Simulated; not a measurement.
# The cost of calculations on C5H8Cl2

C5H8Cl2 (SMILES ClCC(Cl)C1CC1) has 15 atoms, and is taken here as neutral and with spin multiplicity 1. A run at the r²SCAN-D4/def2-SVP level (146 basis functions) finished in 2.4 s, on 4 threads of an Arm Neoverse V1.

Neighbour distances: C–Cl 1.78 to 1.80 Å, C–C 1.49 to 1.52 Å, C–H 1.08 to 1.09 Å. Single points, computed with an electronic-structure code. Hardware for each run: 4 threads of an Arm Neoverse V1.

| Method | Basis | Energy (hartree) | Wall time | Notes |
| --- | --- | --- | --- | --- |
| r²SCAN-D4 | def2-SVP (146 functions) | −1115.11587 | 2.4 s | no search from other starts |
| HF | STO-3G (51 functions) | −1100.82527 | 0.22 s |  |

No cost ratio is given, since the runs differ in settings.

The r²SCAN-D4/def2-SVP run was launched with `dft run input.yaml --threads 4 --pin off --max-ram 7830MiB --events-out events.jsonl --progress --plain --runs-dir runs`.

Each time is the wall time of a single run on a host shared with other jobs, which makes it rough. The times of the program are those of a development build of December 2026. Unless noted, its times include a search for a lower state from other starts. The results hold for the settings shown, and need not be converged.
